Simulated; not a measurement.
How long does CCSDT(Q) take for AlAs?

AlAs has 2 atoms, and is taken here with a charge of −1 and with spin multiplicity 2. A run at the CCSDT(Q)/aug-cc-pVTZ level (109 basis functions) needed 69 s, on one NVIDIA H100 GPU and 2 threads of an AMD EPYC 7R13 (Zen 3).

Neighbour distances: Al–As 2.42 Å. Single points, run with an electronic-structure code. Settings: aug-cc-pVTZ (109 functions).

Method    Energy (hartree)  Correlation energy (hartree)  Wall time  Hardware                                            Notes
PBE       −2477.89864       –                             40 s       1 × NVIDIA H100 + 2 threads, AMD EPYC 7R13 (Zen 3)  unrestricted
r²SCAN    −2478.32963       –                             32 s       1 × NVIDIA H100 + 2 threads, AMD EPYC 7R13 (Zen 3)  unrestricted; also forces
HF        −2476.18228       –                             20 s       1 thread, AMD EPYC 7R13 (Zen 3)                     unrestricted
B3LYP     −2478.43250       –                             9.5 s      1 × NVIDIA H100 + 2 threads, AMD EPYC 7R13 (Zen 3)  unrestricted
PBE0      −2477.98241       –                             16 s       1 × NVIDIA H100 + 2 threads, AMD EPYC 7R13 (Zen 3)  unrestricted; also forces
r²SCAN0   −2478.31243       –                             8.5 s      1 × NVIDIA H100 + 2 threads, AMD EPYC 7R13 (Zen 3)  unrestricted
B2PLYP    −2477.84072       –                             4.0 s      1 × NVIDIA H100 + 2 threads, AMD EPYC 7R13 (Zen 3)  19 frozen orbitals; unrestricted
RPA@PBE   −2476.50166       −0.35515                      13 s       1 × NVIDIA H100 + 2 threads, AMD EPYC 7R13 (Zen 3)  19 frozen orbitals; unrestricted
CCSD(T)   −2476.39878       −0.22089                      16 s       1 × NVIDIA H100 + 2 threads, AMD EPYC 7R13 (Zen 3)  19 frozen orbitals; restricted open-shell; also forces
CCSDT(Q)  −2476.40121       −0.22331                      69 s       1 × NVIDIA H100 + 2 threads, AMD EPYC 7R13 (Zen 3)  19 frozen orbitals; restricted open-shell

No ratio to PBE is drawn for the higher levels, because of different settings or searches for a lower state. The highest filled level lies above zero in at least one run, where the extra charge is then held only by the finite basis. ⟨S²⟩ of the unrestricted determinant reaches 0.96, against 0.75 for a pure spin state. CCSDT(Q) lies 2.43 millihartree below CCSD(T).

The CCSDT(Q) run was launched with:
    dft run in.yaml --threads 2 --pin off --events-out ev --progress --plain --max-ram 24576MiB --backend cuda --devices 0, --max-vram 18GiB

Each time is the wall time of a single run on a shared host, where other jobs can slow it. Other jobs may have used the GPU too. The program was a development build of December 2026, and later builds may differ in speed. Unless noted, its times include a search for a lower state from other starts. The results hold for the settings shown, and need not be converged.
